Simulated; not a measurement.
# The cost of calculations on CH3BrGaO

CH3BrGaO (SMILES C[O][Ga][Br]) has 7 atoms, and is taken here as neutral and with spin multiplicity 2. A run at the CCSD(T)/def2-SVP level (107 basis functions) took 28 s, on 4 threads of an Arm Neoverse V2. Every run below took under a minute.

Neighbour distances: Ga–Br 2.32 Å, Ga–O 1.79 Å, C–O 1.41 Å, C–H 1.09 to 1.10 Å. Single points, computed with an electronic-structure code. Settings: unrestricted. Each run used 4 threads of an Arm Neoverse V2.

| Method | Basis | Energy (hartree) | Correlation energy (hartree) | Dipole (D) | Wall time | Notes |
| --- | --- | --- | --- | --- | --- | --- |
| LDA | def2-TZVPP (200 functions) | −4606.73761 | – | – | 1.5 s |  |
| revPBE-D4 | def2-TZVPP (200 functions) | −4613.85284 | – | – | 2.7 s |  |
| B97M-V | def2-TZVPP (200 functions) | −4613.37714 | – | – | 13 s |  |
| r²SCAN-D4 | def2-TZVPP (200 functions) | −4614.15213 | – | 2.78 | 7.0 s | also forces |
| HSE06-D4 | def2-TZVPP (200 functions) | −4613.55792 | – | – | 5.5 s |  |
| PBE0-D4 | def2-TZVPP (200 functions) | −4613.55953 | – | – | 4.9 s |  |
| ωB97X-V | def2-TZVPP (200 functions) | −4613.77959 | – | – | 12 s |  |
| PBE-QIDH | def2-TZVPP (200 functions) | −4612.89094 | – | – | 8.0 s | 20 frozen orbitals |
| MP2 | def2-TZVPP (200 functions) | −4611.13048 | −0.88260 | – | 4.2 s | 20 frozen orbitals |
| RPA@PBE | def2-TZVPP (200 functions) | −4611.54306 | −1.37178 | – | 6.5 s | 20 frozen orbitals |
| CCSD(T) | def2-SVP (107 functions) | −4610.32332 | −0.77870 | – | 28 s | 20 frozen orbitals |

No ratio to LDA/def2-TZVPP is drawn for the higher levels, because of different settings or searches for a lower state.

The CCSD(T)/def2-SVP run was launched with `dft run in.yaml --threads 4 --pin off --events-out ev --progress --plain --max-ram 10444MiB`.

Times are wall-clock times, each measured once on a shared host, where other jobs can slow it. The times of the program are those of a development build of December 2026. Unless noted, its times include a search for a lower state from other starts. The results hold for the settings shown, and need not be converged.
